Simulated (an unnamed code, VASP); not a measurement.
# The cost of calculations on ReGa2

The system is a crystal of composition ReGa2. A relaxation of cell and atoms at the r²SCAN level (6 atoms, 6×6×4 k mesh) finished in 1.8 min in the unnamed code, on 1 thread of an Arm Neoverse V1.

Starting cell: 6 atoms, space group P6_3/mmc, edges of 3.342, 3.342 and 8.595 Å, angles of 90°, 90° and 120°, 13.85 Å³ per atom. Relaxation of cell and atoms, run with the unnamed code. Settings: plane waves to 500 eV with PAW; a 6×6×4 k mesh; no spin polarisation. r²SCAN took 1.8 min on 1 thread of an Arm Neoverse V1. Result: relaxed volume 16.00 Å³/atom, no gap.

Another cell: 6 atoms, space group P6_3/mmc, edges of 3.590, 3.590 and 9.258 Å, angles of 90°, 90° and 60°, 17.22 Å³ per atom. Single point with forces, stress and populations, run with VASP 6.6.1. Settings: plane waves to 520 eV with PAW (Ga_d, Re); a 6×6×2 k mesh; noncollinear spin; PBE+SOC. Result: pressure −5.3 GPa, largest force 0.025 eV/Å.

The r²SCAN run was launched with `dft run input.yaml --threads 1 --pin off --max-ram 2560MiB --backend cpu --events-out ev --progress --plain --runs-dir out`.

Times are wall-clock times, each measured once on a host shared with other jobs, which makes it rough. The unnamed code was a development build of December 2026, and later builds may differ in speed. The results hold for the settings shown, and need not be converged.
